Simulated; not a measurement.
# The cost of calculations on C4H5NS2

C4H5NS2 (SMILES Nc1ccsc1S) has 12 atoms, and is taken here as neutral and with spin multiplicity 1. A run at the CCSD(T)/def2-SVP level (131 basis functions) needed 38 s, on 2 threads of an Arm Neoverse V1. Every run below took under a minute.

Neighbour distances include: C–S 1.71 to 1.75 Å, C–N 1.37 Å, C–C 1.37 to 1.43 Å, S–H 1.36 Å. Single points, computed with an electronic-structure code. Hardware for each run: 2 threads of an Arm Neoverse V1.

| Method | Basis | Energy (hartree) | Correlation energy (hartree) | HOMO–LUMO gap (eV) | Dipole (D) | Wall time | Notes |
| --- | --- | --- | --- | --- | --- | --- | --- |
| PBE0 | def2-SVPD (194 functions) | −1005.66201 | – | 5.33 | 2.62 | 12 s | also forces |
| MP2 | def2-TZVPP (309 functions) | −1005.17065 | −1.19641 | – | – | 19 s | 15 frozen orbitals |
| CCSD(T) | def2-SVP (131 functions) | −1004.50431 | −1.04517 | – | – | 38 s | 15 frozen orbitals |

No ratio to PBE0/def2-SVPD is drawn for MP2/def2-TZVPP or CCSD(T)/def2-SVP, since the runs differ in settings.

Another geometry was used too. Neighbour distances include: C–S 1.72 to 1.76 Å, C–N 1.38 Å, C–C 1.35 to 1.42 Å, S–H 1.33 Å. Single point, computed with an electronic-structure code. Settings: def2-SVP (131 functions); no search from other starts. r²SCAN-D4 took 4.2 s on 2 threads of an Arm Neoverse V1. Result: energy −1005.98153 hartree, HOMO–LUMO gap 3.67 eV.

The CCSD(T)/def2-SVP run was launched with `dft run input.yaml --threads 2 --pin off --max-ram 5220MiB --events-out events.jsonl --progress --plain --runs-dir runs`.

Times are wall-clock times, each measured once on a host shared with other jobs, which makes it rough. The times of the program are those of a development build of December 2026. Unless noted, its times include a search for a lower state from other starts. Results belong to these settings; their convergence is not shown here.
